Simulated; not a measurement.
# How long does CCSD(T) take for CH7InN2?

CH7InN2 (SMILES C[NH][InH][NH2]) has 11 atoms, and is taken here as neutral and with spin multiplicity 1. A run at the CCSD(T)/def2-TZVPP level (241 basis functions) finished in 2.3 min, on 4 threads of an Arm Neoverse V2.

Neighbour distances include: In–N 2.01 to 2.02 Å, C–N 1.44 Å, In–H 1.70 Å, N–H 1.01 Å. Single points, computed with an electronic-structure code. Settings: core potential. Hardware for each run: 4 threads of an Arm Neoverse V2.

| Method | Basis | Energy (hartree) | Correlation energy (hartree) | HOMO–LUMO gap (eV) | Dipole (D) | Wall time | Notes |
| --- | --- | --- | --- | --- | --- | --- | --- |
| BLYP-D4 | def2-TZVPP (241 functions) | −341.91915 | – | 3.56 | – | 1.7 s |  |
| revPBE-D4 | def2-TZVPP (241 functions) | −342.03540 | – | 3.66 | – | 1.6 s |  |
| B97M-V | def2-TZVPP (241 functions) | −341.99483 | – | 3.95 | – | 7.5 s |  |
| r²SCAN-D4 | def2-TZVPP (241 functions) | −341.99604 | – | 4.14 | 0.88 | 3.6 s | also forces |
| HSE06-D4 | def2-TZVPP (241 functions) | −341.82714 | – | 4.84 | – | 2.4 s |  |
| PBE0-D4 | def2-TZVPP (241 functions) | −341.83745 | – | 5.60 | – | 2.2 s |  |
| ωB97X-V | def2-TZVPP (241 functions) | −341.94573 | – | 9.65 | – | 6.5 s |  |
| B2PLYP | def2-TZVPP (241 functions) | −341.67115 | – | – | – | 4.2 s | 7 frozen orbitals |
| MP2 | def2-QZVPP (463 functions) | −341.24958 | −1.13837 | – | – | 16 s | 7 frozen orbitals |
| RPA@PBE | def2-TZVPP (241 functions) | −341.46353 | −1.41802 | – | – | 5.0 s | 7 frozen orbitals |
| CCSD(T) | def2-TZVPP (241 functions) | −341.06577 | −0.96420 | – | – | 2.3 min | 7 frozen orbitals |

On like hardware and at like settings, B2PLYP/def2-TZVPP took about 2.4 times as long as BLYP-D4/def2-TZVPP, RPA@PBE/def2-TZVPP about 2.9 times and CCSD(T)/def2-TZVPP about 83 times. No ratio to BLYP-D4/def2-TZVPP is drawn for r²SCAN-D4/def2-TZVPP or MP2/def2-QZVPP, since the runs differ in settings.

The CCSD(T)/def2-TZVPP run was launched with `dft run in.yaml --threads 4 --pin off --events-out ev --progress --plain --max-ram 10444MiB`.

Each time is the wall time of a single run on a shared host, where other jobs can slow it. The program was a development build of December 2026, and later builds may differ in speed. Unless noted, its times include a search for a lower state from other starts. The results hold for the settings shown, and need not be converged.
